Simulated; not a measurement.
How long does CCSDT(Q) take for BeAl?

BeAl has 2 atoms, and is taken here as neutral and with spin multiplicity 6, which need not be its ground state. A run at the CCSDT(Q)/cc-pVTZ level (64 basis functions) took 8.5 s, on 1 thread of an AMD EPYC 9B14. Every run below took under ten seconds.

Neighbour distances: Be–Al 2.12 Å. Single points, computed with an electronic-structure code.

Method    Basis                       Energy (hartree)  Correlation energy (hartree)  Wall time  Hardware                    Notes
PBE       cc-pVTZ (64 functions)      −256.71662        –                             0.72 s     1 thread, AMD EPYC 9B14     unrestricted
revPBE    cc-pVTZ (64 functions)      −256.83535        –                             0.63 s     1 thread, AMD EPYC 9B14     unrestricted
r²SCAN    cc-pVTZ (64 functions)      −256.86748        –                             1.4 s      1 thread, AMD EPYC 9B14     unrestricted
HF        cc-pVTZ (64 functions)      −256.35598        –                             0.21 s     1 thread, AMD EPYC 9B14     unrestricted
B3LYP     cc-pVTZ (64 functions)      −256.89516        –                             0.75 s     1 thread, AMD EPYC 9B14     unrestricted
PBE0      cc-pVTZ (64 functions)      −256.74914        –                             0.72 s     1 thread, AMD EPYC 9B14     unrestricted
ωB97M-V   cc-pVTZ (64 functions)      −256.83491        –                             2.6 s      1 thread, AMD EPYC 9B14     unrestricted
B2PLYP    cc-pVTZ (64 functions)      −256.73633        –                             1.1 s      1 thread, AMD EPYC 9B14     6 frozen orbitals; unrestricted
MP2       6-31G (22 functions)        −256.32721        −0.01557                      0.12 s     1 thread, AMD EPYC 9B14     no frozen orbitals; unrestricted
RPA@PBE   cc-pVTZ (64 functions)      −256.46837        −0.12267                      0.84 s     1 thread, AMD EPYC 9B14     6 frozen orbitals; unrestricted
CCSD(T)   cc-pVTZ (64 functions)      −256.39568        −0.03970                      1.1 s      1 thread, AMD EPYC 9B14     6 frozen orbitals; unrestricted
CCSD(T)   def2-QZVPP (106 functions)  −256.40008        −0.04077                      2.6 s      4 threads, Arm Neoverse N1  6 frozen orbitals; unrestricted
CCSDT     def2-SVP (27 functions)     −256.27400        −0.02876                      1.2 s      1 thread, AMD EPYC 9B14     5 frozen orbitals; unrestricted
CCSDT(Q)  cc-pVTZ (64 functions)      −256.39617        −0.04018                      8.5 s      1 thread, AMD EPYC 9B14     6 frozen orbitals; unrestricted
full CI   cc-pVDZ (32 functions)      −256.38076        –                             2.0 s      1 thread, AMD EPYC 9B14     6 frozen orbitals; restricted open-shell; no search from other starts; also forces

No ratio to PBE/cc-pVTZ is drawn for the higher levels, because of different hardware or settings or searches for a lower state. CCSDT(Q)/cc-pVTZ lies 0.49 millihartree below CCSD(T)/cc-pVTZ.

The CCSDT(Q)/cc-pVTZ run was launched with:
    dft run in.yaml --threads 1 --pin off --events-out ev --progress --plain --max-ram 2393MiB

Times are wall-clock times, each measured once on a shared host, where other jobs can slow it. The times of the program are those of a development build of December 2026. Unless noted, its times include a search for a lower state from other starts. Results belong to these settings; their convergence is not shown here.
